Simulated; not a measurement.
# What MP2 and CCSD(T) cost for GeBrF3

GeBrF3 (SMILES [Br].[F][Ge]([F])[F]) has 5 atoms, and is taken here as neutral and with spin multiplicity 3, which need not be its ground state. A run at the CCSD(T)/def2-SVP level (106 basis functions) finished in 86 s, on 2 threads of an Arm Neoverse V2. Every run below took under five minutes.

Neighbour distances: Ge–F 1.73 to 1.75 Å. No bond of normal length joins Br and GeF3, which come within 2.76 Å. Single points, computed with an electronic-structure code. Settings: unrestricted. Hardware for each run: 2 threads of an Arm Neoverse V2.

| Method | Basis | Energy (hartree) | Correlation energy (hartree) | Wall time | Notes |
| --- | --- | --- | --- | --- | --- |
| MP2 | def2-TZVPP (189 functions) | −4947.52504 | −1.22749 | 44 s | 21 frozen orbitals |
| CCSD(T) | def2-SVP (106 functions) | −4946.32133 | −0.99710 | 86 s | 21 frozen orbitals |

No cost ratio is given, since the runs differ in settings.

The CCSD(T)/def2-SVP run was launched with `dft run input.yaml --threads 2 --pin off --max-ram 5220MiB --events-out events.jsonl --progress --plain --runs-dir runs`.

Times are wall-clock times, each measured once on a host shared with other jobs, which makes it rough. The times of the program are those of a development build of December 2026. Unless noted, its times include a search for a lower state from other starts. Results belong to these settings; their convergence is not shown here.
